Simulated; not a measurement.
# What PBE and PBE0 cost for MoH2O4

MoH2O4 has 7 atoms, and is taken here as neutral and with spin multiplicity 3, which need not be its ground state. A run at the PBE0-D4/def2-TZVP level (176 basis functions) finished in 8.5 s, on 2 threads of an Arm Neoverse V1. Every run below took under a minute.

Neighbour distances: Mo–O 1.68 to 1.94 Å, O–O 1.43 Å, Mo–H 1.69 Å, O–H 0.98 Å. Single points, run with an electronic-structure code. Settings: def2-TZVP (176 functions); unrestricted; no search from other starts; core potential. Each run used 2 threads of an Arm Neoverse V1.
- PBE-D4 (started from an earlier run): 6.0 s; energy −370.13576 hartree
- r²SCAN-D4 (started from an earlier run): 14 s; energy −370.28858 hartree
- PBE0-D4: 8.5 s; energy −370.04282 hartree

No ratio to PBE-D4 is drawn for r²SCAN-D4 or PBE0-D4, because of different settings or a start from an earlier run.

The PBE0-D4 run was launched with `dft run in.yaml --threads 2 --pin off --events-out ev --progress --plain --max-ram 4352MiB`.

Times are wall-clock times, each measured once on a shared host, where other jobs can slow it. The program was a development build of December 2026, and later builds may differ in speed. The results hold for the settings shown, and need not be converged.
